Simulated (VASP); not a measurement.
Cd4B3BiO10: results and run times by method

The system is a crystal of composition Cd4B3BiO10. A run at the r²SCAN level (18 atoms, 3×3×6 k mesh) took 34 min in VASP, with 1 MPI rank on an AMD EPYC 7R13 (Zen 3).

Cell: 18 atoms, space group Cm, edges of 8.991, 8.991 and 3.567 Å, angles of 94.6°, 94.6° and 126.3°, 12.71 Å³ per atom. Single point with forces, stress and field gradients, computed with VASP 6.6.1. Settings: plane waves to 520 eV with PAW (B, Bi_d, Cd, O); a 3×3×6 shifted k mesh; no spin polarisation. PBE took 8.0 min with 1 MPI rank on an Intel Xeon Platinum 8488C (Sapphire Rapids). Result: gap 2.41 eV, pressure 0.7 GPa, largest force 0.155 eV/Å.

Cell: 18 atoms, space group Cm, edges of 8.991, 8.991 and 3.567 Å, angles of 94.6°, 94.6° and 126.3°, 12.71 Å³ per atom. Single point with forces, stress and field gradients, run with VASP 6.6.1. Settings: plane waves to 580 eV with PAW (B, Bi_d, Cd, O); a 3×3×6 k mesh; no spin polarisation. r²SCAN took 34 min with 1 MPI rank on an AMD EPYC 7R13 (Zen 3). Result: gap 2.62 eV, pressure −4.0 GPa, largest force 0.181 eV/Å.

The time of r²SCAN includes a first step with PBE, which took 9.9 min. A busy host probably lengthened the run of r²SCAN.

Each step of the r²SCAN run was launched with:
    mpirun -np 1 vasp_std > vasp.out

Times are wall-clock times, each measured once on a host shared with other jobs, which makes it rough. Gaps are read on the k mesh, which can miss the band edges. Results belong to these settings; their convergence is not shown here.
